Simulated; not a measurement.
# C2H3LiMg: results and run times by method

C2H3LiMg has 7 atoms, and is taken here as neutral and with spin multiplicity 1. A run at the r²SCAN-D4/def2-SVP level (70 basis functions) finished in 4.8 s, on 1 thread of an AMD EPYC (Zen 3). Every run below took under ten seconds.

Neighbour distances: Li–Mg 2.50 Å, C–C 1.33 Å, Li–C 2.02 Å, C–H 1.09 to 1.12 Å. Single points, run with an electronic-structure code. Each one ran with 1 thread of an AMD EPYC (Zen 3).
- r²SCAN-D4 (def2-SVP, 70 functions; no search from other starts): 4.8 s; energy −285.32058 hartree
- HF (STO-3G, 27 functions): 0.60 s; energy −280.93530 hartree

No ratio is drawn from the two times, since the runs differ in settings.

The r²SCAN-D4/def2-SVP run was launched with `dft run input.yaml --threads 1 --pin off --max-ram 2610MiB --events-out events.jsonl --progress --plain --runs-dir runs`.

Each time is the wall time of a single run on a host shared with other jobs, which makes it rough. The times of the program are those of a development build of December 2026. Unless noted, its times include a search for a lower state from other starts. Results belong to these settings; their convergence is not shown here.
